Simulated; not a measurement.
C5H8F2Si at 2 levels of theory: results, times and hardware

C5H8F2Si (SMILES FCC1=CC[SiH](F)C1) has 16 atoms, and is taken here as neutral and with spin multiplicity 3, which need not be its ground state. A run at the CCSD(T)/def2-SVP level (156 basis functions) took 59 s, on 4 threads of an Intel Xeon 6975P-C (Granite Rapids).

Neighbour distances include: Si–F 1.65 Å, Si–C 1.92 Å, C–F 1.43 Å, C–C 1.48 to 1.50 Å. Single points, computed with an electronic-structure code. Settings: unrestricted. Each run used 4 threads of an Intel Xeon 6975P-C (Granite Rapids).

Method   Basis                       Energy (hartree)  Correlation energy (hartree)  Wall time  Notes
MP2      def2-TZVPP (371 functions)  −683.35369        −1.39788                      12 s       12 frozen orbitals
CCSD(T)  def2-SVP (156 functions)    −682.59108        −1.20468                      59 s       12 frozen orbitals

No ratio is drawn from the two times, since the runs differ in settings.

The CCSD(T)/def2-SVP run was launched with:
    dft run input.yaml --threads 4 --pin off --max-ram 7830MiB --events-out events.jsonl --progress --plain --runs-dir runs

Times are wall-clock times, each measured once on a shared host, where other jobs can slow it. The program was a development build of December 2026, and later builds may differ in speed. Unless noted, its times include a search for a lower state from other starts. The results hold for the settings shown, and need not be converged.
